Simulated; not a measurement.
# How long does RPA@PBE take for Cr2O2?

Cr2O2 has 4 atoms, and is taken here with a charge of −1 and with spin multiplicity 4, which need not be its ground state. A run at the RPA@PBE/def2-TZVPD level (176 basis functions) needed 7.5 s, on 4 threads of an Arm Neoverse V2, building on an earlier run. Every run below took under a minute.

Neighbour distances: Cr–Cr 2.60 Å, Cr–O 1.62 to 2.04 Å. Single points, computed with an electronic-structure code. Settings: def2-TZVPD (176 functions); unrestricted; no search from other starts; started from an earlier run. Each one ran with 4 threads of an Arm Neoverse V2.

| Method | Energy (hartree) | Correlation energy (hartree) | Wall time | Notes |
| --- | --- | --- | --- | --- |
| PBE-D4 | −2238.97978 | – | 3.8 s |  |
| r²SCAN-D4 | −2239.45502 | – | 9.0 s |  |
| HF | −2236.42515 | – | 9.5 s |  |
| B3LYP-D4 | −2239.59027 | – | 7.0 s |  |
| HSE06-D4 | −2238.93321 | – | 6.0 s |  |
| PBE0-D4 | −2238.95413 | – | 6.5 s |  |
| B2PLYP | −2239.06112 | – | 11 s | 12 frozen orbitals |
| MP2 | −2237.66015 | −1.23497 | 7.0 s | 12 frozen orbitals |
| RPA@PBE | −2238.24610 | −2.04215 | 7.5 s | 12 frozen orbitals |

No ratio to PBE-D4 is drawn for the higher levels, because of a start from an earlier run. The highest filled level lies above zero in at least one run, where the extra charge is then held only by the finite basis. ⟨S²⟩ of the unrestricted determinant reaches 7.48, against 3.75 for a pure spin state.

The RPA@PBE run was launched with `dft run in.yaml --threads 4 --pin off --events-out ev --progress --plain --max-ram 3916MiB`.

Each time is the wall time of a single run on a shared host, where other jobs can slow it. The program was a development build of December 2026, and later builds may differ in speed. Results belong to these settings; their convergence is not shown here.
